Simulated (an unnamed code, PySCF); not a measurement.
# The cost of calculations on C5H11F

C5H11F (SMILES CCCCCF) has 17 atoms, and is taken here as neutral and with spin multiplicity 1.

Neighbour distances: C–F 1.38 Å, C–C 1.52 to 1.53 Å, C–H 1.09 to 1.10 Å. Single points, computed with the unnamed code. Each one ran with 2 threads of an Arm Neoverse V2.

| Method | Basis | Energy (hartree) | Wall time | Notes |
| --- | --- | --- | --- | --- |
| r²SCAN-D4 | def2-SVP (139 functions) | −296.60359 | 2.7 s | no search from other starts |
| HF | STO-3G (41 functions) | −291.48975 | 0.20 s |  |

No cost ratio is given, since the runs differ in settings.

Neighbour distances: C–F 1.38 Å, C–C 1.52 to 1.53 Å, C–H 1.09 to 1.10 Å. TDDFT calculation with polarisability, computed with PySCF 2.14.0 (with in-house routines). Settings: def2-SVPD (211 functions); density fitting; PBE0 (6 singlets and 2 triplets). Result: lowest singlet excitation 8.55 eV, HOMO–LUMO gap 9.70 eV.

The r²SCAN-D4/def2-SVP run was launched with `dft run input.yaml --threads 2 --pin off --max-ram 4350MiB --events-out events.jsonl --progress --plain --runs-dir runs`.

Each time is the wall time of a single run on a shared host, where other jobs can slow it. The unnamed code was a development build of December 2026, and later builds may differ in speed. Unless noted, its times include a search for a lower state from other starts. The results hold for the settings shown, and need not be converged.
